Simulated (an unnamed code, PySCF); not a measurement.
# How long does CCSD(T) take for CH5InO2?

CH5InO2 (SMILES O[CH2][InH][OH]) has 9 atoms, and is taken here as neutral and with spin multiplicity 1. A run at the CCSD(T)/def2-TZVPP level (213 basis functions) needed 1.8 min in the unnamed code, on 4 threads of an Arm Neoverse V1.

Neighbour distances include: In–O 2.02 Å, In–C 2.16 Å, C–O 1.40 Å, In–H 1.71 Å. Single points, run with the unnamed code. Settings: core potential. Each one ran with 4 threads of an Arm Neoverse V1.

| Method | Basis | Energy (hartree) | Correlation energy (hartree) | HOMO–LUMO gap (eV) | Dipole (D) | Wall time | Notes |
| --- | --- | --- | --- | --- | --- | --- | --- |
| LDA | def2-TZVPP (213 functions) | −379.99222 | – | 3.54 | – | 1.0 s |  |
| revPBE-D4 | def2-TZVPP (213 functions) | −381.77388 | – | 3.69 | – | 1.6 s |  |
| B97M-V | def2-TZVPP (213 functions) | −381.72128 | – | 3.96 | – | 7.0 s |  |
| r²SCAN-D4 | def2-TZVPP (213 functions) | −381.74115 | – | 4.17 | 2.92 | 3.9 s | also forces |
| CAM-B3LYP-D4 | def2-TZVPP (213 functions) | −381.68020 | – | 7.77 | – | 2.6 s |  |
| HSE06-D4 | def2-TZVPP (213 functions) | −381.54910 | – | 4.91 | – | 2.4 s |  |
| PBE0-D4 | def2-TZVPP (213 functions) | −381.55999 | – | 5.67 | – | 2.1 s |  |
| PBE-QIDH | def2-TZVPP (213 functions) | −381.32449 | – | – | – | 4.2 s | 7 frozen orbitals |
| MP2 | def2-QZVPP (403 functions) | −380.98328 | −1.20067 | – | – | 14 s | 7 frozen orbitals |
| RPA@PBE | def2-TZVPP (213 functions) | −381.17008 | −1.45953 | – | – | 6.0 s | 7 frozen orbitals |
| CCSD(T) | def2-TZVPP (213 functions) | −380.77726 | −1.00569 | – | – | 1.8 min | 7 frozen orbitals |

At the same numerical settings on the same kind of machine, PBE-QIDH/def2-TZVPP took about 4.2 times as long as LDA/def2-TZVPP, RPA@PBE/def2-TZVPP about 6.0 times and CCSD(T)/def2-TZVPP about 110 times. No ratio to LDA/def2-TZVPP is drawn for r²SCAN-D4/def2-TZVPP or MP2/def2-QZVPP, since the runs differ in settings.

Another geometry was used too. Neighbour distances include: In–O 1.97 Å, In–C 2.29 Å, C–O 1.39 Å, In–H 1.78 Å. Single points with forces, computed with PySCF 2.14.0. Hardware for each run: 1 thread of an Intel Xeon at 2.5 GHz (Skylake/Cascade Lake).

| Method | Basis | Energy (hartree) | HOMO–LUMO gap (eV) | Dipole (D) | Notes |
| --- | --- | --- | --- | --- | --- |
| BLYP | def2-TZVP (173 functions) | −381.66953 | 3.38 | 1.42 | core potential |
| r²SCAN | STO-3G (47 functions) | −5873.90637 | 3.52 | 1.81 |  |
| HF | def2-TZVP (173 functions) | −379.76473 | 10.26 | 2.38 | core potential |
| PBE0 | def2-TZVP (173 functions) | −381.54496 | 5.31 | 1.75 | core potential |

The CCSD(T)/def2-TZVPP run was launched with `dft run in.yaml --threads 4 --pin off --events-out ev --progress --plain --max-ram 10444MiB`.

Times are wall-clock times, each measured once on a shared host, where other jobs can slow it. The times of the unnamed code are those of a development build of December 2026. Unless noted, its times include a search for a lower state from other starts. Results belong to these settings; their convergence is not shown here.
